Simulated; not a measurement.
# C2H5FSSi at 8 levels of theory: results, times and hardware

C2H5FSSi (SMILES C=C(F)S[SiH3]) has 10 atoms, and is taken here as neutral and with spin multiplicity 1. A run at the CCSD(T)/def2-TZVPP level (247 basis functions) finished in 2.2 min, on 4 threads of an Arm Neoverse V1.

Neighbour distances include: Si–S 2.15 Å, C–S 1.75 Å, C–F 1.34 Å, C–C 1.32 Å. Single points, computed with an electronic-structure code. Each one ran with 4 threads of an Arm Neoverse V1.

| Method | Basis | Energy (hartree) | Correlation energy (hartree) | HOMO–LUMO gap (eV) | Dipole (D) | Wall time | Notes |
| --- | --- | --- | --- | --- | --- | --- | --- |
| PBE-D4 | def2-TZVPP (247 functions) | −866.31677 | – | 4.67 | 0.67 | 2.5 s | also forces |
| r²SCAN-D4 | def2-TZVPP (247 functions) | −866.69001 | – | 5.12 | 0.71 | 4.9 s | also forces |
| PBE0-D4 | def2-TZVPP (247 functions) | −866.38336 | – | 6.74 | – | 3.1 s |  |
| ωB97M-V | def2-TZVPP (247 functions) | −866.72214 | – | 10.80 | 0.75 | 11 s | also forces |
| ωB97X-V | def2-TZVPP (247 functions) | −866.66663 | – | 11.16 | – | 8.0 s |  |
| B2PLYP | def2-TZVPP (247 functions) | −866.45557 | – | – | – | 5.5 s | 13 frozen orbitals |
| MP2 | def2-QZVPP (461 functions) | −865.59756 | −0.93784 | – | – | 20 s | 13 frozen orbitals |
| CCSD(T) | def2-TZVPP (247 functions) | −865.58510 | −0.95332 | – | – | 2.2 min | 13 frozen orbitals |

At the same numerical settings on the same kind of machine, r²SCAN-D4/def2-TZVPP took about 1.9 times as long as PBE-D4/def2-TZVPP, and ωB97M-V/def2-TZVPP about 4.4 times. No ratio to PBE-D4/def2-TZVPP is drawn for the other higher levels, since the runs differ in settings.

The CCSD(T)/def2-TZVPP run was launched with `dft run in.yaml --threads 4 --pin off --events-out ev --progress --plain --max-ram 10444MiB`.

Each time is the wall time of a single run on a shared host, where other jobs can slow it. The program was a development build of December 2026, and later builds may differ in speed. Unless noted, its times include a search for a lower state from other starts. The results hold for the settings shown, and need not be converged.
